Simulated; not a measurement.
Timings for CH7GaO4: HF and r²SCAN

CH7GaO4 (SMILES O[CH2][Ga-]([OH])([OH])[OH2+]) has 13 atoms, and is taken here as neutral and with spin multiplicity 1. A run at the r²SCAN-D4/def2-SVP level (137 basis functions) finished in 3.6 s, on 2 threads of an Arm Neoverse V2.

Neighbour distances include: Ga–O 1.75 to 2.25 Å, Ga–C 2.06 Å, C–O 1.43 Å, O–H 0.95 to 0.97 Å. Single points, run with an electronic-structure code. Each one ran with 2 threads of an Arm Neoverse V2.

Method     Basis                     Energy (hartree)  HOMO–LUMO gap (eV)  Wall time  Notes
r²SCAN-D4  def2-SVP (137 functions)  −2267.44326       5.68                3.6 s      no search from other starts
HF         STO-3G (50 functions)     −2237.72864       –                   0.36 s

No cost ratio is given, since the runs differ in settings.

The r²SCAN-D4/def2-SVP run was launched with:
    dft run input.yaml --threads 2 --pin off --max-ram 6090MiB --events-out events.jsonl --progress --plain --runs-dir runs

Each time is the wall time of a single run on a shared host, where other jobs can slow it. The times of the program are those of a development build of December 2026. Unless noted, its times include a search for a lower state from other starts. The results hold for the settings shown, and need not be converged.
